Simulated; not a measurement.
# Al3N3H12 at 2 levels of theory: results, times and hardware

Al3N3H12 has 18 atoms, and is taken here as neutral and with spin multiplicity 3, which need not be its ground state. A run at the PBE0-D4/def2-TZVP level (276 basis functions) took 32 s, on 4 threads of an Arm Neoverse V1. Every run below took under a minute.

Neighbour distances: Al–N 1.96 Å, Al–H 1.59 to 1.60 Å, N–H 1.03 Å. Single points, computed with an electronic-structure code. Settings: def2-TZVP (276 functions); unrestricted; no search from other starts. Each one ran with 4 threads of an Arm Neoverse V1.

| Method | Energy (hartree) | Wall time | Notes |
| --- | --- | --- | --- |
| PBE-D4 | −898.22067 | 38 s | started from an earlier run |
| PBE0-D4 | −898.28895 | 32 s |  |

No ratio is drawn from the two times, since the runs differ in settings.

The PBE0-D4 run was launched with `dft run in.yaml --threads 4 --pin off --events-out ev --progress --plain --max-ram 4787MiB`.

Each time is the wall time of a single run on a shared host, where other jobs can slow it. The program was a development build of December 2026, and later builds may differ in speed. Results belong to these settings; their convergence is not shown here.
